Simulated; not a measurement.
# Timings for C2H11NSeSi2: HF and r²SCAN

C2H11NSeSi2 (SMILES NCC[SiH2][Se][SiH3]) has 17 atoms, and is taken here as neutral and with spin multiplicity 1. A run at the r²SCAN-D4/def2-SVP level (165 basis functions) finished in 2.9 s, on 4 threads of an Arm Neoverse V2.

Neighbour distances include: Si–Se 2.28 to 2.30 Å, Si–C 1.91 Å, C–N 1.45 Å, C–C 1.53 Å. Single points, run with an electronic-structure code. Each run used 4 threads of an Arm Neoverse V2.

| Method | Basis | Energy (hartree) | Wall time | Notes |
| --- | --- | --- | --- | --- |
| r²SCAN-D4 | def2-SVP (165 functions) | −3117.44672 | 2.9 s | no search from other starts |
| HF | STO-3G (62 functions) | −3079.79383 | 0.28 s |  |

No ratio is drawn from the two times, since the runs differ in settings.

The r²SCAN-D4/def2-SVP run was launched with `dft run input.yaml --threads 4 --pin off --max-ram 7830MiB --events-out events.jsonl --progress --plain --runs-dir runs`.

Each time is the wall time of a single run on a shared host, where other jobs can slow it. The times of the program are those of a development build of December 2026. Unless noted, its times include a search for a lower state from other starts. Results belong to these settings; their convergence is not shown here.
